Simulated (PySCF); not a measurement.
# What PBE and PBE0 cost for C4H8GaN

C4H8GaN (SMILES C=[CH][GaH2-][N+]#CC) has 14 atoms, and is taken here as neutral and with spin multiplicity 1. An NMR calculation at the PBE0/pcSseg-1 level (166 basis functions) needed 16 s in PySCF, on 1 thread of an Arm Neoverse V2.

Neighbour distances include: Ga–N 2.01 Å, Ga–C 2.00 Å, C–N 1.15 Å, C–C 1.33 to 1.42 Å. NMR calculations, computed with PySCF 2.14.0 (with in-house routines). Settings: pcSseg-1 (166 functions); density fitting. Each run used 1 thread of an Arm Neoverse V2.
- HCTH407: 20 s; mean C shielding 81.1 ppm, mean H shielding 27.34 ppm, HOMO–LUMO gap 4.19 eV
- PBE (continuum solvent, acetonitrile): 12 s; mean C shielding 74.8 ppm, mean H shielding 27.14 ppm, HOMO–LUMO gap 5.00 eV
- PBE0 (also field gradients): 16 s; mean C shielding 79.3 ppm, mean H shielding 27.35 ppm, HOMO–LUMO gap 6.39 eV

No ratio to PBE is drawn for PBE0, since the runs differ in settings.

Times are wall-clock times, each measured once on a host shared with other jobs, which makes it rough. Results belong to these settings; their convergence is not shown here.
